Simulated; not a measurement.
# How long does CCSD(T) take for C5H8BN?

C5H8BN (SMILES Bn1cccc1C) has 15 atoms, and is taken here as neutral and with spin multiplicity 1. A run at the CCSD(T)/def2-SVP level (138 basis functions) needed 31 s, on 2 threads of an Intel Xeon Platinum 8488C (Sapphire Rapids).

Neighbour distances include: C–N 1.41 Å, C–C 1.36 to 1.49 Å, B–N 1.42 Å, C–H 1.09 to 1.10 Å. Single points, computed with an electronic-structure code. Hardware for each run: 2 threads of an Intel Xeon Platinum 8488C (Sapphire Rapids).
- MP2 (def2-TZVPP, 329 functions; 7 frozen orbitals): 15 s; energy −274.35572 hartree, correlation energy −1.11397 hartree
- CCSD(T) (def2-SVP, 138 functions; 7 frozen orbitals): 31 s; energy −273.95402 hartree, correlation energy −1.00949 hartree

No cost ratio is given, since the runs differ in settings.

Another geometry was used too. Neighbour distances include: C–N 1.39 Å, C–C 1.35 to 1.49 Å, B–N 1.41 Å, C–H 1.07 to 1.09 Å. Single point, run with an electronic-structure code. Settings: def2-SVP (138 functions); no search from other starts. r²SCAN-D4 took 2.4 s on 2 threads of an Intel Xeon Platinum 8488C (Sapphire Rapids). Result: energy −274.59044 hartree, HOMO–LUMO gap 3.47 eV.

The CCSD(T)/def2-SVP run was launched with `dft run input.yaml --threads 2 --pin off --max-ram 5220MiB --events-out events.jsonl --progress --plain --runs-dir runs`.

Times are wall-clock times, each measured once on a host shared with other jobs, which makes it rough. The times of the program are those of a development build of December 2026. Unless noted, its times include a search for a lower state from other starts. Results belong to these settings; their convergence is not shown here.
